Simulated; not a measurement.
# C2HO2: results and run times by method

C2HO2 (SMILES [O-]C#CO) has 5 atoms, and is taken here with a charge of −1 and with spin multiplicity 1. A run at the CCSD(T)/def2-SVPD level (94 basis functions) took 28 s, on 1 thread of an AMD EPYC (Zen 3). Every run below took under a minute.

Neighbour distances at the start: C–O 1.24 to 1.41 Å, C–C 1.23 Å, O–H 0.96 Å. Geometry optimisations, computed with an electronic-structure code. Settings: def2-SVP (61 functions).

| Method | Energy (hartree) | Wall time | Hardware |
| --- | --- | --- | --- |
| PBE-D4 | −226.77042 | 8.0 s | 1 thread, Arm Neoverse V2 |
| B3LYP-D4 | −227.01179 | 11 s | 1 thread, Arm Neoverse V1 |

No cost ratio is given, since the runs differ in hardware.

Another geometry was used too. Neighbour distances: C–O 1.25 to 1.43 Å, C–C 1.29 Å, O–H 0.98 Å. Single points, computed with an electronic-structure code. Hardware for each run: 1 thread of an AMD EPYC (Zen 3).

| Method | Basis | Energy (hartree) | Correlation energy (hartree) | Wall time | Notes |
| --- | --- | --- | --- | --- | --- |
| MP2 | def2-TZVPPD (171 functions) | −226.83247 | −0.80003 | 15 s | 4 frozen orbitals |
| CCSD(T) | def2-SVPD (94 functions) | −226.47898 | −0.70490 | 28 s | 4 frozen orbitals |

No ratio is drawn from the two times, since the runs differ in settings.

Neighbour distances: C–O 1.24 to 1.41 Å, C–C 1.23 Å, O–H 0.96 Å. Single point, computed with an electronic-structure code. Settings: def2-SVPD (94 functions); no search from other starts. r²SCAN-D4 took 4.5 s on 1 thread of an AMD EPYC (Zen 3). Result: energy −226.91681 hartree.

The CCSD(T)/def2-SVPD run was launched with `dft run input.yaml --threads 1 --pin off --max-ram 2610MiB --events-out events.jsonl --progress --plain --runs-dir runs`.

Each time is the wall time of a single run on a host shared with other jobs, which makes it rough. The program was a development build of December 2026, and later builds may differ in speed. Unless noted, its times include a search for a lower state from other starts. The results hold for the settings shown, and need not be converged.
